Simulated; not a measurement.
# How long does PBE0 take for C21H12N8S6?

C21H12N8S6 (SMILES CN(C)c1ncc(-c2ncc(-c3ncc(-c4ncc(-c5ncc(-c6ncc(C#N)s6)s5)s4)s3)s2)s1) has 47 atoms, and is taken here as neutral and with spin multiplicity 1. A run at the PBE0-D4/def2-SVP level (574 basis functions) finished in 5.5 s, on one NVIDIA H100 GPU and 2 threads of an AMD EPYC 7R13 (Zen 3), building on an earlier run. Every run below took under ten seconds.

Neighbour distances: C–S 1.75 to 1.78 Å, C–N 1.18 to 1.45 Å, C–C 1.39 to 1.44 Å, C–H 1.10 to 1.12 Å. Single points, run with an electronic-structure code. Settings: def2-SVP (574 functions); no search from other starts; density fitting; started from an earlier run. Each run used one NVIDIA H100 GPU and 2 threads of an AMD EPYC 7R13 (Zen 3).

| Method | Energy (hartree) | HOMO–LUMO gap (eV) | Dipole (D) | Wall time | Notes |
| --- | --- | --- | --- | --- | --- |
| PBE-D4 | −3630.59864 | 1.26 | 10.37 | 6.5 s | also forces |
| r²SCAN-D4 | −3632.16348 | 1.40 | 10.85 | 8.0 s | also forces |
| PBE0-D4 | −3630.78554 | 2.55 | – | 5.5 s |  |

No ratio to PBE-D4 is drawn for r²SCAN-D4 or PBE0-D4, because of different settings or a start from an earlier run.

The PBE0-D4 run was launched with `dft run in.yaml --threads 2 --pin off --events-out ev --progress --plain --max-ram 22528MiB --backend cuda --devices 0, --max-vram 18GiB`.

Times are wall-clock times, each measured once on a shared host, where other jobs can slow it. Other jobs may have used the GPU too. The times of the program are those of a development build of December 2026. The results hold for the settings shown, and need not be converged.
